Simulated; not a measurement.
# SiHO2: results and run times by method

SiHO2 has 4 atoms, and is taken here as neutral and with spin multiplicity 6, which need not be its ground state. A run at the CCSD(T)/cc-pVDZ level (51 basis functions) finished in 54 s, on 1 thread of an Arm Neoverse V1.

Neighbour distances: Si–O 1.67 Å, Si–H 1.52 Å. Single points, computed with an electronic-structure code.

| Method | Basis | Energy (hartree) | Correlation energy (hartree) | Wall time | Hardware | Notes |
| --- | --- | --- | --- | --- | --- | --- |
| PBE | cc-pVDZ (51 functions) | −439.80720 | – | 14 s | 1 thread, Arm Neoverse V1 | unrestricted |
| r²SCAN | cc-pVDZ (51 functions) | −440.01090 | – | 41 s | 1 thread, Arm Neoverse V1 | unrestricted |
| HF | cc-pVDZ (51 functions) | −438.87596 | – | 4.9 s | 1 thread, Arm Neoverse V1 | unrestricted |
| B3LYP | cc-pVDZ (51 functions) | −440.11015 | – | 12 s | 1 thread, Arm Neoverse V1 | unrestricted |
| PBE0 | cc-pVDZ (51 functions) | −439.81486 | – | 14 s | 1 thread, Arm Neoverse V1 | unrestricted |
| ωB97M-V | cc-pVDZ (51 functions) | −440.01096 | – | 48 s | 1 thread, Arm Neoverse V1 | unrestricted |
| PBE-QIDH | cc-pVDZ (51 functions) | −439.63985 | – | 15 s | 1 thread, Arm Neoverse V1 | 7 frozen orbitals; unrestricted |
| MP2 | cc-pVDZ (51 functions) | −439.19077 | −0.32835 | 8.5 s | 1 thread, Arm Neoverse V1 | 7 frozen orbitals; restricted open-shell |
| RPA@PBE | cc-pVDZ (51 functions) | −439.46676 | −0.71207 | 18 s | 1 thread, Arm Neoverse V1 | 7 frozen orbitals; unrestricted |
| RPA@PBE | cc-pVTZ (108 functions) | −439.73553 | −0.90971 | 7.0 s | 1 × NVIDIA H100 + 2 threads, AMD EPYC 7R13 (Zen 3) | 7 frozen orbitals; unrestricted |
| CCSD(T) | cc-pVDZ (51 functions) | −439.25886 | −0.38291 | 54 s | 1 thread, Arm Neoverse V1 | 7 frozen orbitals; unrestricted |

No ratio to PBE/cc-pVDZ is drawn for the higher levels, because of different hardware or settings or searches for a lower state. The T1 diagnostic reaches 0.095, so coupled cluster is less dependable here than usual.

The CCSD(T)/cc-pVDZ run was launched with `dft run in.yaml --threads 1 --pin off --events-out ev --progress --plain --max-ram 2393MiB`.

Each time is the wall time of a single run on a host shared with other jobs, which makes it rough. Other jobs may have used the GPU too. The program was a development build of December 2026, and later builds may differ in speed. Unless noted, its times include a search for a lower state from other starts. Results belong to these settings; their convergence is not shown here.
